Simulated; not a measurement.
# The cost of calculations on CoSi127

The system is a supercell of composition CoSi127 with a charge of −1 per cell. A run at the HSE06 level (128 atoms, 1×1×1 shifted k mesh) took 56 s, on one NVIDIA H100 GPU and 4 threads of an AMD EPYC 7R13 (Zen 3), building on an earlier run.

Cell: 128 atoms, edges of 15.471 Å, angles of 60°, 20.46 Å³ per atom. Single points with forces, run with an electronic-structure code. Settings: no spin polarisation. Each run used one NVIDIA H100 GPU and 4 threads of an AMD EPYC 7R13 (Zen 3).

| Method | Basis | k mesh | Gap (eV) | Largest force (eV/Å) | Wall time | Notes |
| --- | --- | --- | --- | --- | --- | --- |
| PBE | PAW (an earlier set), 420 eV | 2×2×2 shifted | 0.07 | 0.096 | 25 s | started from an earlier run; also populations and analysis of states |
| r²SCAN | PAW (an earlier set), 500 eV | 2×2×2 shifted | 0.19 | 0.081 | 12 s |  |
| HSE06 | PAW (an earlier set), 420 eV | 1×1×1 shifted | 1.04 | 0.318 | 56 s | started from an earlier run; also populations and analysis of states |

No ratio to PBE is drawn for r²SCAN or HSE06, since the runs differ in settings.

Times are wall-clock times, each measured once on a host shared with other jobs, which makes it rough. Other jobs may have used the GPU too. The times of the program are those of a development build of December 2026. Gaps lie between the cell's highest filled and lowest empty level on the k mesh. The results hold for the settings shown, and need not be converged.
